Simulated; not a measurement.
# Timings for CFGaLiO: r²SCAN, CCSD(T) and more

CFGaLiO has 5 atoms, and is taken here as neutral and with spin multiplicity 2. A run at the CCSD(T)/def2-SVP level (83 basis functions) took 19 s, on 2 threads of an Arm Neoverse V1. Every run below took under a minute.

Neighbour distances include: Ga–F 1.96 Å, Ga–O 2.33 Å, C–O 1.22 Å, Li–F 1.70 Å. Single points, computed with an electronic-structure code. Settings: unrestricted. Each run used 2 threads of an Arm Neoverse V1.
- MP2 (def2-TZVPP, 160 functions; 12 frozen orbitals): 16 s; energy −2143.87259 hartree, correlation energy −0.85032 hartree
- CCSD(T) (def2-SVP, 83 functions; 12 frozen orbitals): 19 s; energy −2143.20706 hartree, correlation energy −0.69986 hartree

No ratio is drawn from the two times, since the runs differ in settings.

Another geometry was used too. Neighbour distances include: Ga–F 2.06 Å, Ga–O 2.23 Å, C–O 1.22 Å, Li–F 1.73 Å. Single point, run with an electronic-structure code. Settings: def2-SVP (83 functions); unrestricted; no search from other starts. r²SCAN-D4 took 3.9 s on 2 threads of an Arm Neoverse V1. Result: energy −2145.05790 hartree.

The CCSD(T)/def2-SVP run was launched with `dft run input.yaml --threads 2 --pin off --max-ram 4350MiB --events-out events.jsonl --progress --plain --runs-dir runs`.

Times are wall-clock times, each measured once on a host shared with other jobs, which makes it rough. The times of the program are those of a development build of December 2026. Unless noted, its times include a search for a lower state from other starts. Results belong to these settings; their convergence is not shown here.
